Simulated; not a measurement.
Zn10S9Cl2: results and run times by method

Zn10S9Cl2 has 21 atoms, and is taken here as neutral and with spin multiplicity 1. A run at the MP2/def2-SVP level (508 basis functions) took 9.0 s, on one NVIDIA H100 GPU and 5 threads of an AMD EPYC 7R13 (Zen 3), building on an earlier run. Every run below took under a minute.

Neighbour distances: Zn–Zn 2.70 to 2.93 Å, Zn–Cl 2.32 to 2.36 Å, Zn–S 2.16 to 2.48 Å. Single points, run with an electronic-structure code. Settings: no search from other starts. Hardware for each run: one NVIDIA H100 GPU and 5 threads of an AMD EPYC 7R13 (Zen 3).

Method     Basis                      Energy (hartree)  Correlation energy (hartree)  HOMO–LUMO gap (eV)  Dipole (D)  Wall time  Notes
PBE-D4     def2-TZVP (887 functions)  −22294.69632      –                             1.77                4.60        13 s       density fitting; started from an earlier run; also forces
B97M-V     def2-TZVP (887 functions)  −22294.49146      –                             2.04                –           15 s       density fitting; started from an earlier run
r²SCAN-D4  def2-TZVP (887 functions)  −22298.82980      –                             2.10                –           15 s       density fitting; started from an earlier run
HF         STO-3G (279 functions)     −22020.73915      –                             5.32                –           15 s
PBE0-D4    def2-TZVP (887 functions)  −22295.24751      –                             3.48                –           14 s       density fitting; started from an earlier run
MP2        def2-SVP (508 functions)   −22276.32414      −4.39943                      –                   –           9.0 s      145 frozen orbitals; started from an earlier run

No ratio to PBE-D4/def2-TZVP is drawn for the higher levels, since the runs differ in settings.

The MP2/def2-SVP run was launched with:
    dft run in.yaml --threads 5 --pin off --events-out ev --progress --plain --max-ram 66560MiB --backend cuda --devices 0, --max-vram 37GiB

Each time is the wall time of a single run on a shared host, where other jobs can slow it. Other jobs may have used the GPU too. The times of the program are those of a development build of December 2026. Results belong to these settings; their convergence is not shown here.
